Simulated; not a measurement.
# What PBE and r²SCAN cost for KC8

The system is a crystal of composition KC8. A relaxation of cell and atoms at the r²SCAN level (18 atoms, 8×8×8 k mesh) took 1.9 min, on 8 threads of an Intel Xeon Platinum 8488C (Sapphire Rapids). Every run below took under five minutes.

Starting cell: 18 atoms, space group Fddd, edges of 11.373, 10.819 and 4.955 Å, angles of 83.4°, 70.9° and 25.6°, 12.44 Å³ per atom. Relaxations of cell and atoms, computed with an electronic-structure code. Settings: no spin polarisation.

| Method | Basis | k mesh | Relaxed volume (Å³/atom) | Gap (eV) | Wall time | Hardware |
| --- | --- | --- | --- | --- | --- | --- |
| PBE | PAW, 420 eV | 4×4×4 | 12.70 | none | 71 s | 1 thread, Arm Neoverse V2 |
| r²SCAN | PAW, 500 eV | 8×8×8 | 12.52 | none | 1.9 min | 8 threads, Intel Xeon Platinum 8488C (Sapphire Rapids) |

No ratio is drawn from the two times, since the runs differ in hardware and settings.

The r²SCAN run was launched with `dft run input.yaml --threads 8 --pin off --max-ram 22528MiB --backend cpu --events-out ev --progress --plain --runs-dir out`.

Times are wall-clock times, each measured once on a host shared with other jobs, which makes it rough. The program was a development build of December 2026, and later builds may differ in speed. The results hold for the settings shown, and need not be converged.
